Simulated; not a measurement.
# AlNH3O: results and run times by method

AlNH3O has 6 atoms, and is taken here as neutral and with spin multiplicity 2. A run at the r²SCAN-D4/def2-SVP level (61 basis functions) needed 5.7 s, on 1 thread of an Intel Xeon 6975P-C (Granite Rapids).

Neighbour distances: Al–O 1.64 Å, Al–N 1.70 Å, O–H 0.95 Å. No bond of normal length joins AlNHO, H and H, which come within 0.81 Å. Single points, computed with an electronic-structure code. Settings: unrestricted. Each run used 1 thread of an Intel Xeon 6975P-C (Granite Rapids).

| Method | Basis | Energy (hartree) | Wall time | Notes |
| --- | --- | --- | --- | --- |
| r²SCAN-D4 | def2-SVP (61 functions) | −373.80996 | 5.7 s | no search from other starts |
| HF | STO-3G (22 functions) | −368.14697 | 0.32 s |  |

No cost ratio is given, since the runs differ in settings. ⟨S²⟩ of the unrestricted determinant reaches 1.12, against 0.75 for a pure spin state.

The r²SCAN-D4/def2-SVP run was launched with `dft run input.yaml --threads 1 --pin off --max-ram 2610MiB --events-out events.jsonl --progress --plain --runs-dir runs`.

Times are wall-clock times, each measured once on a shared host, where other jobs can slow it. The program was a development build of December 2026, and later builds may differ in speed. Unless noted, its times include a search for a lower state from other starts. The results hold for the settings shown, and need not be converged.
